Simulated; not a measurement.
C5H4BF3: results and run times by method

C5H4BF3 (SMILES FC(F)(F)B1C=CC=C1) has 13 atoms, and is taken here as neutral and with spin multiplicity 1. A run at the CCSD(T)/def2-SVP level (146 basis functions) took 95 s, on 2 threads of an Intel Xeon at 2.7 GHz.

Neighbour distances: C–F 1.35 to 1.36 Å, C–C 1.35 to 1.52 Å, B–C 1.58 to 1.59 Å, C–H 1.09 to 1.10 Å. Single points, run with an electronic-structure code. Each one ran with 2 threads of an Intel Xeon at 2.7 GHz.

Method   Basis                       Energy (hartree)  Correlation energy (hartree)  HOMO–LUMO gap (eV)  Dipole (D)  Wall time  Notes
PBE0     def2-SVPD (221 functions)   −516.36572        –                             3.59                3.46        14 s       also forces
MP2      def2-TZVPP (335 functions)  −516.44499        −1.60427                      –                   –           34 s       9 frozen orbitals
CCSD(T)  def2-SVP (146 functions)    −515.58074        −1.35123                      –                   –           95 s       9 frozen orbitals

No ratio to PBE0/def2-SVPD is drawn for MP2/def2-TZVPP or CCSD(T)/def2-SVP, since the runs differ in settings.

Another geometry was used too. Neighbour distances: C–F 1.35 to 1.36 Å, C–C 1.34 to 1.50 Å, B–C 1.57 to 1.61 Å, C–H 1.08 Å. Single point, computed with an electronic-structure code. Settings: def2-SVP (146 functions); no search from other starts. r²SCAN-D4 took 4.8 s on 2 threads of an Intel Xeon at 2.7 GHz. Result: energy −516.62108 hartree, HOMO–LUMO gap 1.87 eV.

The CCSD(T)/def2-SVP run was launched with:
    dft run input.yaml --threads 2 --pin off --max-ram 5220MiB --events-out events.jsonl --progress --plain --runs-dir runs

Each time is the wall time of a single run on a shared host, where other jobs can slow it. The program was a development build of December 2026, and later builds may differ in speed. Unless noted, its times include a search for a lower state from other starts. The results hold for the settings shown, and need not be converged.
